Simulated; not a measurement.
What PBE and PBE0 cost for C12H15F9N2O3S

C12H15F9N2O3S (SMILES CCCCn1cc[n+](C)c1.O=S(=O)([O-])C(F)(F)C(F)(F)C(F)(F)C(F)(F)F) has 42 atoms, and is taken here as neutral and with spin multiplicity 3, which need not be its ground state. A run at the PBE0-D4/def2-TZVP level (933 basis functions) took 35 s, on one NVIDIA H100 GPU and 2 threads of an AMD EPYC 7R13 (Zen 3).

Neighbour distances include: S–O 1.49 to 1.51 Å, C–S 1.89 Å, C–F 1.34 to 1.37 Å, C–N 1.34 to 1.47 Å. No bond of normal length joins C8H15N2 and C4F9O3S, which come within 2.08 Å. Single points, computed with an electronic-structure code. Settings: def2-TZVP (933 functions); unrestricted; no search from other starts; density fitting. Each run used one NVIDIA H100 GPU and 2 threads of an AMD EPYC 7R13 (Zen 3).

Method   Energy (hartree)  Wall time  Notes
PBE-D4   −2096.92078       30 s       started from an earlier run
PBE0-D4  −2096.95437       35 s

No cost ratio is given, since the runs differ in settings.

The PBE0-D4 run was launched with:
    dft run in.yaml --threads 2 --pin off --events-out ev --progress --plain --max-ram 32768MiB --backend cuda --devices 0, --max-vram 18GiB

Times are wall-clock times, each measured once on a host shared with other jobs, which makes it rough. Other jobs may have used the GPU too. The times of the program are those of a development build of December 2026. The results hold for the settings shown, and need not be converged.
